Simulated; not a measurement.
# Sn5H: results and run times by method

The system is a crystal of composition Sn5H. A run at the r²SCAN level (12 atoms, 12×12×2 k mesh) needed 2.3 min, on 1 thread of an Arm Neoverse V2. Every run below took under five minutes.

Cell: 12 atoms, space group P-3m1, edges of 4.710, 4.710 and 20.851 Å, angles of 90°, 90° and 120°, 33.39 Å³ per atom. Single points with forces and stress, computed with an electronic-structure code. Settings: no spin polarisation. Each run used 1 thread of an Arm Neoverse V2.

| Method | Basis | k mesh | Gap (eV) | Pressure (GPa) | Largest force (eV/Å) | Wall time |
| --- | --- | --- | --- | --- | --- | --- |
| PBE | PAW, 420 eV | 6×6×1 | 0.10 | 0.1 | 0.024 | 13 s |
| r²SCAN | PAW, 500 eV | 12×12×2 | none | −1.5 | 0.171 | 2.3 min |

No cost ratio is given, since the runs differ in settings.

The r²SCAN run was launched with `dft run input.yaml --threads 1 --pin off --max-ram 2560MiB --backend cpu --events-out ev --progress --plain --runs-dir out`.

Each time is the wall time of a single run on a shared host, where other jobs can slow it. The program was a development build of December 2026, and later builds may differ in speed. Gaps are read on the k mesh, which can miss the band edges. Results belong to these settings; their convergence is not shown here.
